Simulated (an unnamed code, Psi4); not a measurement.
Timings for CH3Cl2In: PBE, CCSD(T) and more

CH3Cl2In (SMILES [CH3][In]([Cl])[Cl]) has 7 atoms, and is taken here as neutral and with spin multiplicity 1. A run at the CCSD(T)/def2-TZVPP level (207 basis functions) needed 1.7 min in the unnamed code, on 4 threads of an Arm Neoverse V1.

Neighbour distances: In–Cl 2.32 Å, In–C 2.13 Å, C–H 1.09 Å. Single points, computed with the unnamed code. Settings: core potential. Each run used 4 threads of an Arm Neoverse V1.

Method      Basis                       Energy (hartree)  Correlation energy (hartree)  HOMO–LUMO gap (eV)  Dipole (D)  Wall time  Notes
LDA         def2-TZVPP (207 functions)  −1146.92237       –                             4.62                –           1.2 s
revPBE-D4   def2-TZVPP (207 functions)  −1150.48087       –                             4.79                –           2.0 s
B97M-V      def2-TZVPP (207 functions)  −1150.36598       –                             5.26                –           9.0 s
r²SCAN-D4   def2-TZVPP (207 functions)  −1150.58818       –                             5.30                3.75        5.5 s      also forces
HSE06-D4    def2-TZVPP (207 functions)  −1150.23370       –                             6.14                –           3.2 s
PBE0-D4     def2-TZVPP (207 functions)  −1150.25307       –                             6.90                –           2.8 s
r²SCANh-D4  def2-TZVPP (207 functions)  −1150.57050       –                             6.08                –           5.5 s
PBE-QIDH    def2-TZVPP (207 functions)  −1149.87382       –                             –                   –           5.0 s      15 frozen orbitals
MP2         def2-QZVPP (369 functions)  −1149.08584       −1.07349                      –                   –           13 s       15 frozen orbitals
RPA@PBE     def2-TZVPP (207 functions)  −1149.23885       −1.31113                      –                   –           4.7 s      15 frozen orbitals
CCSD(T)     def2-TZVPP (207 functions)  −1148.88798       −0.90440                      –                   –           1.7 min    15 frozen orbitals

With matching settings and hardware, PBE-QIDH/def2-TZVPP took about 4.1 times as long as LDA/def2-TZVPP, RPA@PBE/def2-TZVPP about 3.9 times and CCSD(T)/def2-TZVPP about 83 times. No ratio to LDA/def2-TZVPP is drawn for r²SCAN-D4/def2-TZVPP or MP2/def2-QZVPP, since the runs differ in settings.

Neighbour distances: In–Cl 2.32 Å, In–C 2.13 Å, C–H 1.09 Å. Single points, run with Psi4 1.11. Settings: density fitting; core potential. Each one ran with 2 threads of an AMD EPYC 7R43 (Zen 3).

Method     Basis                       Energy (hartree)  Correlation energy (hartree)  HOMO–LUMO gap (eV)  Dipole (D)  Notes
PBE-D4     def2-TZVPP (207 functions)  −1150.17189       –                             4.75                3.63
r²SCAN-D4  def2-TZVPP (207 functions)  −1150.58830       –                             5.31                3.76
ωB97M-V    def2-TZVPP (207 functions)  −1150.47861       –                             10.79               3.67
MP2        def2-QZVPP (369 functions)  −1149.08549       −1.07331                      –                   –           15 frozen orbitals; density fitting for correlation
CCSD(T)    def2-TZVPP (207 functions)  −1148.88882       −0.90539                      –                   –           15 frozen orbitals; density fitting for correlation

No ratio to PBE-D4/def2-TZVPP is drawn for the higher levels, since the runs differ in settings.

The CCSD(T)/def2-TZVPP (unnamed code) run was launched with:
    dft run in.yaml --threads 4 --pin off --events-out ev --progress --plain --max-ram 10444MiB

Each time is the wall time of a single run on a host shared with other jobs, which makes it rough. The times of the unnamed code are those of a development build of December 2026. Unless noted, its times include a search for a lower state from other starts. Results belong to these settings; their convergence is not shown here.
